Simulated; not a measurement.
# The cost of calculations on Cu3H4

Cu3H4 has 7 atoms, and is taken here with a charge of +1 and with spin multiplicity 1. A run at the PBE0-D4/def2-TZVP level (159 basis functions) took 3.6 s, on 4 threads of an Arm Neoverse V1, building on an earlier run.

Neighbour distances: Cu–Cu 2.30 to 2.47 Å, Cu–H 1.54 to 1.78 Å. Single points, computed with an electronic-structure code. Settings: def2-TZVP (159 functions); no search from other starts; started from an earlier run. Each run used 4 threads of an Arm Neoverse V1.
- PBE-D4: 1.9 s; energy −4922.94543 hartree, HOMO–LUMO gap 0.63 eV
- r²SCAN-D4: 4.5 s; energy −4923.63640 hartree, HOMO–LUMO gap 0.80 eV
- PBE0-D4: 3.6 s; energy −4922.90589 hartree, HOMO–LUMO gap 2.45 eV

No ratio to PBE-D4 is drawn for r²SCAN-D4 or PBE0-D4, because of a start from an earlier run.

The PBE0-D4 run was launched with `dft run in.yaml --threads 4 --pin off --events-out ev --progress --plain --max-ram 3916MiB`.

Each time is the wall time of a single run on a shared host, where other jobs can slow it. The program was a development build of December 2026, and later builds may differ in speed. Results belong to these settings; their convergence is not shown here.
